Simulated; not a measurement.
BGe2H: results and run times by method

BGe2H has 4 atoms, and is taken here with a charge of +1 and with spin multiplicity 2. A run at the CCSD(T)/cc-pVDZ level (73 basis functions) needed 91 s, on 1 thread of an Arm Neoverse V2. Every run below took under five minutes.

Neighbour distances: B–Ge 1.98 to 2.04 Å, Ge–H 1.59 Å. Single points, run with an electronic-structure code. Settings: cc-pVDZ (73 functions). Hardware for each run: 1 thread of an Arm Neoverse V2.

Method   Energy (hartree)  Correlation energy (hartree)  Wall time  Notes
HF       −4175.56057       –                             49 s       unrestricted
CCSD(T)  −4175.79315       −0.24023                      91 s       29 frozen orbitals; restricted open-shell; also forces

No ratio is drawn from the two times, since the runs differ in settings. ⟨S²⟩ of the unrestricted determinant reaches 1.50, against 0.75 for a pure spin state. The T1 diagnostic reaches 0.054, so coupled cluster is less dependable here than usual.

The CCSD(T) run was launched with:
    dft run in.yaml --threads 1 --pin off --events-out ev --progress --plain --max-ram 2393MiB

Times are wall-clock times, each measured once on a shared host, where other jobs can slow it. The program was a development build of December 2026, and later builds may differ in speed. Unless noted, its times include a search for a lower state from other starts. Results belong to these settings; their convergence is not shown here.
